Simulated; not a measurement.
# The cost of calculations on LaB3N4

The system is a crystal of composition LaB3N4. A run at the HSE06 level (8 atoms, 6×6×4 k mesh) needed 3.8 min, on 4 threads of an Arm Neoverse V1. Every run below took under five minutes.

Cell: 8 atoms, space group Cm, edges of 5.510, 5.510 and 5.823 Å, angles of 107°, 107° and 28.7°, 10.11 Å³ per atom. Single points with forces, stress and bands on a path, computed with an electronic-structure code. Settings: no spin polarisation. Each run used 4 threads of an Arm Neoverse V1.

| Method | Basis | k mesh | Gap (eV) | Pressure (GPa) | Largest force (eV/Å) | Wall time | Notes |
| --- | --- | --- | --- | --- | --- | --- | --- |
| PBE | PAW, 420 eV | 10×10×6 | 0.28 | 2.5 | 0.234 | 16 s |  |
| r²SCAN | PAW, 500 eV | 10×10×6 | 0.54 | 0.0 | 0.007 | 32 s | also fields on a grid |
| HSE06 | PAW, 420 eV | 6×6×4 | 1.14 | −2.1 | 0.415 | 3.8 min |  |
| PBE0 | PAW, 420 eV | 6×6×4 | 1.88 | −2.1 | 0.422 | 3.6 min |  |

No ratio to PBE is drawn for r²SCAN, HSE06 or PBE0, since the runs differ in settings.

Starting cell: 8 atoms, space group Cm, edges of 5.569, 5.569 and 5.868 Å, angles of 107.8°, 107.8° and 28.5°, 10.29 Å³ per atom. Relaxation of cell and atoms, computed with an electronic-structure code. Settings: plane waves to 500 eV with PAW; an 8×8×4 k mesh; no spin polarisation. r²SCAN took 91 s on 4 threads of an Arm Neoverse V1. Result: relaxed volume 10.11 Å³/atom, gap 0.54 eV.

The HSE06 run was launched with `dft run input.yaml --threads 4 --pin off --max-ram 6451MiB --backend cpu --events-out ev --progress --plain --runs-dir out`.

Times are wall-clock times, each measured once on a host shared with other jobs, which makes it rough. The times of the program are those of a development build of December 2026. Gaps are read on the k mesh, which can miss the band edges. Results belong to these settings; their convergence is not shown here.
